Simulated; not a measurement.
# What PBEsol and r²SCAN cost for W3Se2S4

The system is a crystal of composition W3Se2S4. A relaxation of cell and atoms at the r²SCAN level (9 atoms, 6×6×4 k mesh) needed 4.8 min, on 2 threads of an Arm Neoverse V2. Every run below took under five minutes.

Starting cell: 9 atoms, space group Cm, edges of 5.589, 5.589 and 6.924 Å, angles of 82.3°, 74.4° and 60°, 20.04 Å³ per atom. Relaxation of cell and atoms, run with an electronic-structure code. Settings: plane waves to 500 eV with PAW; a 6×6×4 k mesh; no spin polarisation. r²SCAN took 4.8 min on 2 threads of an Arm Neoverse V2. Result: relaxed volume 20.02 Å³/atom, gap 1.29 eV.

Starting cell: 9 atoms, space group Cm, edges of 5.523, 5.523 and 6.733 Å, angles of 82.1°, 74.1° and 60°, 19.01 Å³ per atom. Relaxation of cell and atoms, run with an electronic-structure code. Further output: fields on a grid. Settings: plane waves to 420 eV with PAW; a 6×6×4 k mesh; no spin polarisation. PBEsol took 2.0 min on 2 threads of an Intel Xeon Platinum 8488C (Sapphire Rapids). Result: relaxed volume 18.88 Å³/atom, gap 1.01 eV.

The r²SCAN run was launched with `dft run input.yaml --threads 2 --pin off --max-ram 5120MiB --backend cpu --events-out ev --progress --plain --runs-dir out`.

Times are wall-clock times, each measured once on a shared host, where other jobs can slow it. The program was a development build of December 2026, and later builds may differ in speed. Gaps are read on the k mesh, which can miss the band edges. The results hold for the settings shown, and need not be converged.
